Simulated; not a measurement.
# How long does PBE0 take for C3H10Si?

C3H10Si has 14 atoms, and is taken here as neutral and with spin multiplicity 3, which need not be its ground state. A run at the PBE0-D4/def2-TZVP level (190 basis functions) took 4.6 s, on 4 threads of an Intel Xeon at 2.8 GHz. Every run below took under ten seconds.

Neighbour distances: Si–C 1.90 Å, C–C 1.53 Å, Si–H 1.50 Å, C–H 1.10 to 1.11 Å. Single points, computed with an electronic-structure code. Settings: def2-TZVP (190 functions); unrestricted; no search from other starts. Each one ran with 4 threads of an Intel Xeon at 2.8 GHz.

| Method | Energy (hartree) | Wall time | Notes |
| --- | --- | --- | --- |
| PBE-D4 | −409.30515 | 2.5 s | started from an earlier run |
| r²SCAN-D4 | −409.51590 | 4.4 s | started from an earlier run |
| PBE0-D4 | −409.34730 | 4.6 s |  |

No ratio to PBE-D4 is drawn for r²SCAN-D4 or PBE0-D4, because of different settings or a start from an earlier run.

The PBE0-D4 run was launched with `dft run in.yaml --threads 4 --pin off --events-out ev --progress --plain --max-ram 3916MiB`.

Times are wall-clock times, each measured once on a shared host, where other jobs can slow it. The program was a development build of December 2026, and later builds may differ in speed. Results belong to these settings; their convergence is not shown here.
